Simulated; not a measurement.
BP2H3: results and run times by method

BP2H3 (SMILES [BH3-][P+]#P) has 6 atoms, and is taken here as neutral and with spin multiplicity 1. A run at the r²SCAN-D4/def2-SVP level (65 basis functions) finished in 1.6 s, on 1 thread of an Arm Neoverse V2. Every run below took under ten seconds.

Neighbour distances: P–P 1.92 Å, B–P 2.01 Å, B–H 1.19 Å. Single points, computed with an electronic-structure code. Hardware for each run: 1 thread of an Arm Neoverse V2.

Method     Basis                    Energy (hartree)  HOMO–LUMO gap (eV)  Wall time  Notes
r²SCAN-D4  def2-SVP (65 functions)  −709.00415        3.81                1.6 s      no search from other starts
HF         STO-3G (26 functions)    −699.84825        –                   0.12 s

No ratio is drawn from the two times, since the runs differ in settings.

The r²SCAN-D4/def2-SVP run was launched with:
    dft run input.yaml --threads 1 --pin off --max-ram 2610MiB --events-out events.jsonl --progress --plain --runs-dir runs

Times are wall-clock times, each measured once on a host shared with other jobs, which makes it rough. The program was a development build of December 2026, and later builds may differ in speed. Unless noted, its times include a search for a lower state from other starts. The results hold for the settings shown, and need not be converged.
